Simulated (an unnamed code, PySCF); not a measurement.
# The cost of calculations on SiHOCl3

SiHOCl3 has 6 atoms, and is taken here as neutral and with spin multiplicity 1. A run at the CCSD(T)/def2-TZVPP level (213 basis functions) finished in 2.1 min in the unnamed code, on 2 threads of an Arm Neoverse V2, building on an earlier run.

Neighbour distances: Si–Cl 2.03 to 2.05 Å, Si–O 1.64 Å, O–H 0.97 Å. Single points, run with the unnamed code. Settings: no search from other starts; started from an earlier run. Each one ran with 2 threads of an Arm Neoverse V2.

| Method | Basis | Energy (hartree) | Correlation energy (hartree) | HOMO–LUMO gap (eV) | Dipole (D) | Wall time | Notes |
| --- | --- | --- | --- | --- | --- | --- | --- |
| PBE-D4 | def2-TZVP (185 functions) | −1745.43861 | – | 6.60 | – | 2.6 s |  |
| revPBE-D4 | def2-TZVP (185 functions) | −1745.89701 | – | 6.67 | – | 2.7 s |  |
| B97M-V | def2-TZVP (185 functions) | −1745.76949 | – | 7.55 | – | 11 s |  |
| r²SCAN-D4 | def2-TZVP (185 functions) | −1746.07555 | – | 7.42 | – | 6.0 s |  |
| HF | def2-TZVP (185 functions) | −1743.18199 | – | 15.89 | – | 2.7 s |  |
| LC-ωPBE | def2-TZVP (185 functions) | −1745.70846 | – | 14.29 | – | 3.3 s |  |
| PBE0-D4 | def2-TZVP (185 functions) | −1745.57545 | – | 9.07 | 1.65 | 6.0 s | also forces |
| r²SCANh-D4 | def2-TZVP (185 functions) | −1746.06525 | – | 8.29 | – | 7.5 s |  |
| B2PLYP | def2-TZVP (185 functions) | −1745.66399 | – | – | – | 7.0 s | 21 frozen orbitals |
| MP2 | def2-TZVP (185 functions) | −1744.08362 | −0.90162 | – | – | 2.9 s | 21 frozen orbitals |
| RPA@PBE | def2-TZVP (185 functions) | −1744.55976 | −1.44033 | – | – | 5.5 s | 21 frozen orbitals |
| CCSD(T) | def2-TZVPP (213 functions) | −1744.18858 | −1.00458 | – | – | 2.1 min | 21 frozen orbitals |

No ratio to PBE-D4/def2-TZVP is drawn for the higher levels, because of different settings or a start from an earlier run.

Another geometry was used too. Neighbour distances: Si–Cl 2.02 to 2.03 Å, Si–O 1.62 Å, O–H 0.96 Å. Single points, computed with PySCF 2.14.0. Settings: def2-TZVPP (213 functions); density fitting. Hardware for each run: 2 threads of an AMD EPYC 9R45 (Zen 5).

| Method | Energy (hartree) | Correlation energy (hartree) | HOMO–LUMO gap (eV) | Dipole (D) | Notes |
| --- | --- | --- | --- | --- | --- |
| PBE-D4 | −1745.43991 | – | 6.84 | 1.59 |  |
| r²SCAN-D4 | −1746.07815 | – | 7.68 | 1.64 |  |
| PBE0-D4 | −1745.57802 | – | 9.30 | 1.63 |  |
| B2PLYP | −1745.67028 | – | – | – | 21 frozen orbitals |
| MP2 | −1744.10100 | −0.91572 | – | – | 21 frozen orbitals |
| CCSD(T) | −1744.19036 | −1.00508 | – | – | 21 frozen orbitals |

MP2 gives 91 % of the correlation energy of CCSD(T).

Neighbour distances at the start: Si–Cl 2.02 to 2.05 Å, Si–O 1.60 Å, O–H 0.98 Å. Geometry optimisation, run with the unnamed code. Settings: def2-TZVP (185 functions). PBE0-D4 took 15 s on one NVIDIA H100 GPU and 4 threads of an AMD EPYC 7R13 (Zen 3). Result: energy −1745.57617 hartree, dipole 1.66 D.

Neighbour distances: Si–Cl 2.02 to 2.03 Å, Si–O 1.62 Å, O–H 0.96 Å. The geometry need not be a minimum. Single points, computed with the unnamed code. Settings: def2-TZVPP (213 functions).

| Method | Energy (hartree) | Correlation energy (hartree) | Wall time | Hardware | Notes |
| --- | --- | --- | --- | --- | --- |
| PBE-D4 | −1745.43983 | – | 1.5 s | 4 threads, AMD EPYC 7R13 (Zen 3) |  |
| CCSD(T) | −1744.18899 | −1.00351 | 2.3 s | 1 × NVIDIA H100 + 4 threads, AMD EPYC 7R13 (Zen 3) | 21 frozen orbitals |

No ratio is drawn from the two times, since the runs differ in hardware.

The CCSD(T)/def2-TZVPP (unnamed code, CPU) run was launched with `dft run in.yaml --threads 2 --pin off --events-out ev --progress --plain --max-ram 4352MiB`.

Each time is the wall time of a single run on a shared host, where other jobs can slow it. Other jobs may have used the GPU too. The times of the unnamed code are those of a development build of December 2026. Unless noted, its times include a search for a lower state from other starts. Results belong to these settings; their convergence is not shown here.
